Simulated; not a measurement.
# What PBE and CCSD(T) cost for GaB7

GaB7 has 8 atoms, and is taken here with a charge of +1 and with spin multiplicity 2. A run at the CCSD(T)/def2-SVP level (130 basis functions) finished in 38 s, on 4 threads of an Arm Neoverse V2, building on an earlier run.

Neighbour distances: Ga–B 2.02 to 2.36 Å, B–B 1.51 to 1.88 Å. Single points, computed with an electronic-structure code. Settings: unrestricted; no search from other starts. Each one ran with 4 threads of an Arm Neoverse V2.

| Method | Basis | Energy (hartree) | Correlation energy (hartree) | Wall time | Notes |
| --- | --- | --- | --- | --- | --- |
| PBE-D4 | def2-TZVP (265 functions) | −2097.79229 | – | 5.5 s | started from an earlier run |
| LC-ωPBE | def2-TZVP (265 functions) | −2097.85705 | – | 20 s | started from an earlier run |
| PBE0-D4 | def2-TZVP (265 functions) | −2097.84945 | – | 11 s |  |
| CCSD(T) | def2-SVP (130 functions) | −2095.90938 | −0.80014 | 38 s | 16 frozen orbitals; started from an earlier run |

No ratio to PBE-D4/def2-TZVP is drawn for LC-ωPBE/def2-TZVP, PBE0-D4/def2-TZVP or CCSD(T)/def2-SVP, because of different settings or a start from an earlier run.

The CCSD(T)/def2-SVP run was launched with `dft run in.yaml --threads 4 --pin off --events-out ev --progress --plain --max-ram 4787MiB`.

Each time is the wall time of a single run on a host shared with other jobs, which makes it rough. The times of the program are those of a development build of December 2026. Results belong to these settings; their convergence is not shown here.
